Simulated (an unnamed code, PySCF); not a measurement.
# Timings for B2PH3ClF: PBE, CCSD(T) and more

B2PH3ClF (SMILES BPB(F)Cl) has 8 atoms, and is taken here as neutral and with spin multiplicity 1. A run at the CCSD(T)/def2-TZVPP level (219 basis functions) took 73 s in the unnamed code, on 2 threads of an Intel Xeon at 2.8 GHz.

Neighbour distances include: B–Cl 1.75 Å, B–P 1.84 to 1.89 Å, B–F 1.32 Å, P–H 1.41 Å. Single points, computed with the unnamed code. Hardware for each run: 2 threads of an Intel Xeon at 2.8 GHz.

| Method | Basis | Energy (hartree) | Correlation energy (hartree) | HOMO–LUMO gap (eV) | Dipole (D) | Wall time | Notes |
| --- | --- | --- | --- | --- | --- | --- | --- |
| LDA | def2-TZVPP (219 functions) | −949.11196 | – | 3.80 | – | 1.5 s |  |
| BLYP-D4 | def2-TZVPP (219 functions) | −953.04870 | – | 3.89 | – | 2.5 s |  |
| B97M-V | def2-TZVPP (219 functions) | −952.85989 | – | 4.43 | – | 10 s |  |
| r²SCAN-D4 | def2-TZVPP (219 functions) | −952.94605 | – | 4.40 | 0.92 | 5.5 s | also forces |
| HSE06-D4 | def2-TZVPP (219 functions) | −952.60920 | – | 5.05 | – | 4.0 s |  |
| PBE0-D4 | def2-TZVPP (219 functions) | −952.63192 | – | 5.82 | – | 3.5 s |  |
| ωB97X-V | def2-TZVPP (219 functions) | −952.90716 | – | 10.16 | – | 9.0 s |  |
| PBE-QIDH | def2-TZVPP (219 functions) | −952.43575 | – | – | – | 6.5 s | 13 frozen orbitals |
| MP2 | def2-QZVPP (401 functions) | −951.85244 | −0.85222 | – | – | 20 s | 13 frozen orbitals |
| RPA@PBE | def2-TZVPP (219 functions) | −952.21560 | −1.30692 | – | – | 5.5 s | 13 frozen orbitals |
| CCSD(T) | def2-TZVPP (219 functions) | −951.83770 | −0.86643 | – | – | 73 s | 13 frozen orbitals |

At the same numerical settings on the same kind of machine, PBE-QIDH/def2-TZVPP took about 4.3 times as long as LDA/def2-TZVPP, RPA@PBE/def2-TZVPP about 3.7 times and CCSD(T)/def2-TZVPP about 48 times. No ratio to LDA/def2-TZVPP is drawn for r²SCAN-D4/def2-TZVPP or MP2/def2-QZVPP, since the runs differ in settings.

Neighbour distances include: B–Cl 1.75 Å, B–P 1.84 to 1.89 Å, B–F 1.32 Å, P–H 1.41 Å. Single points with forces, computed with PySCF 2.14.0. Each one ran with 1 thread of an Intel Xeon at 2.7 GHz.

| Method | Basis | Energy (hartree) | Correlation energy (hartree) | HOMO–LUMO gap (eV) | Dipole (D) | Notes |
| --- | --- | --- | --- | --- | --- | --- |
| PBE | cc-pVDZ (93 functions) | −952.46447 | – | 3.95 | 0.88 |  |
| HF | def2-SVP (93 functions) | −950.51694 | – | 11.71 | 1.17 |  |
| PBE0 | def2-SVP (93 functions) | −952.17609 | – | 5.89 | 0.89 |  |
| MP2 | pcseg-1 (93 functions) | −951.36434 | −0.58421 | – | – | 13 frozen orbitals |

Neighbour distances at the start include: B–Cl 1.76 Å, B–P 1.84 to 1.89 Å, B–F 1.33 Å, P–H 1.42 Å. Geometry optimisations, run with the unnamed code.

| Method | Basis | Energy (hartree) | Dipole (D) | Wall time | Hardware |
| --- | --- | --- | --- | --- | --- |
| r²SCAN-D4 | def2-SVP (93 functions) | −952.49495 | 0.95 | 58 s | 1 thread, Arm Neoverse V1 |
| PBE0-D4 | def2-TZVP (185 functions) | −952.63123 | 0.95 | 43 s | 2 threads, Intel Xeon at 2.8 GHz |

No ratio is drawn from the two times, since the runs differ in hardware and settings.

The CCSD(T)/def2-TZVPP run was launched with `dft run in.yaml --threads 2 --pin off --events-out ev --progress --plain --max-ram 4352MiB`.

Each time is the wall time of a single run on a host shared with other jobs, which makes it rough. The unnamed code was a development build of December 2026, and later builds may differ in speed. Unless noted, its times include a search for a lower state from other starts. The results hold for the settings shown, and need not be converged.
